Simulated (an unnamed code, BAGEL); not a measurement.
# C2H6Al at 4 levels of theory: results, times and hardware

C2H6Al has 9 atoms, and is taken here with a charge of +1 and with spin multiplicity 1. A run at the B3LYP/6-311+G** level (110 basis functions) took 8.4 s in BAGEL, on 1 thread of an Arm Neoverse V2. Every run below took under a minute.

Neighbour distances: Al–C 1.93 to 1.95 Å, Al–H 1.59 Å, C–H 1.09 to 1.10 Å. Single points, run with BAGEL 1.2.2. Settings: 6-311+G** (110 functions); density fitting with qzvpp-jkfit. Hardware for each run: 1 thread of an Arm Neoverse V2.

| Method | Energy (hartree) | HOMO–LUMO gap (eV) | Wall time |
| --- | --- | --- | --- |
| HF | −320.81255 | 8.40 | 1.1 s |
| B3LYP | −321.89851 | 1.00 | 8.4 s |
| PBE0 | −321.64261 | 0.76 | 11 s |

No ratio to HF is drawn for B3LYP or PBE0, because of a very short run.

Neighbour distances at the start: Al–C 1.96 Å, Al–H 1.54 Å, C–H 1.10 Å. Geometry optimisation, run with the unnamed code. Settings: def2-SVP (76 functions). PBE-D4 took 23 s on 1 thread of an Intel Xeon at 2.7 GHz. Result: energy −321.59948 hartree.

The B3LYP/6-311+G** run was launched with `BAGEL_NUM_THREADS=1 BAGEL job.json > job.out`.

Each time is the wall time of a single run on a host shared with other jobs, which makes it rough. The times of the unnamed code are those of a development build of December 2026. Unless noted, its times include a search for a lower state from other starts. The results hold for the settings shown, and need not be converged.
